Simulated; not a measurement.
# Timings for C2H8FNSi: wPBEh and B97

C2H8FNSi (SMILES CC[SiH](N)F) has 13 atoms, and is taken here as neutral and with spin multiplicity 3, which need not be its ground state. A run at the B97/def2-SVPD level (171 basis functions) needed 13 s, on 4 threads of an Arm Neoverse V2. Every run below took under a minute.

Neighbour distances include: Si–F 1.61 Å, Si–N 1.70 Å, Si–C 1.86 Å, C–C 1.53 Å. Single point with forces, computed with an electronic-structure code. Settings: def2-SVPD (171 functions); unrestricted. B97 took 13 s on 4 threads of an Arm Neoverse V2. Result: energy −524.60131 hartree, dipole 2.94 D.

Another geometry was used too. Neighbour distances include: Si–F 1.73 Å, Si–N 1.46 Å, Si–C 1.94 Å, C–C 1.18 Å. No bond of normal length joins C2H7FNSi and H, which come within 1.30 Å. The geometry need not be a minimum. Single point, computed with an electronic-structure code. Settings: cc-pVDZ (114 functions); restricted open-shell. wPBEh took 12 s on 4 threads of an Arm Neoverse V2. Result: energy −524.37436 hartree.

The B97/def2-SVPD run was launched with `dft run in.yaml --threads 4 --pin off --events-out ev --progress --plain --max-ram 10444MiB`.

Times are wall-clock times, each measured once on a host shared with other jobs, which makes it rough. The times of the program are those of a development build of December 2026. Unless noted, its times include a search for a lower state from other starts. Results belong to these settings; their convergence is not shown here.
